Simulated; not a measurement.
# How long does r²SCAN take for Sr2Pd2In?

The system is a crystal of composition Sr2Pd2In. A run at the r²SCAN level (5 atoms, 8×8×8 k mesh) finished in 27 s, on 1 thread of an Intel Xeon 6975P-C (Granite Rapids). Every run below took under five minutes.

Cell: 5 atoms, space group Immm, edges of 6.102 Å, angles of 136.1°, 120.4° and 76.9°, 26.43 Å³ per atom. Single points with forces and stress, run with an electronic-structure code. Settings: an 8×8×8 k mesh; no spin polarisation. Each run used 1 thread of an Intel Xeon 6975P-C (Granite Rapids).
- PBE (plane waves to 420 eV with PAW; also bands on a path, DOS, Bader charges, populations and fields on a grid): 71 s; no gap, pressure 0.0 GPa, largest force 0.001 eV/Å
- r²SCAN (plane waves to 500 eV with PAW): 27 s; no gap, pressure −1.3 GPa, largest force 0.090 eV/Å

No ratio is drawn from the two times, since the runs differ in settings.

The r²SCAN run was launched with `dft run input.yaml --threads 1 --pin off --max-ram 2560MiB --backend cpu --events-out ev --progress --plain --runs-dir out`.

Times are wall-clock times, each measured once on a shared host, where other jobs can slow it. The program was a development build of December 2026, and later builds may differ in speed. The results hold for the settings shown, and need not be converged.
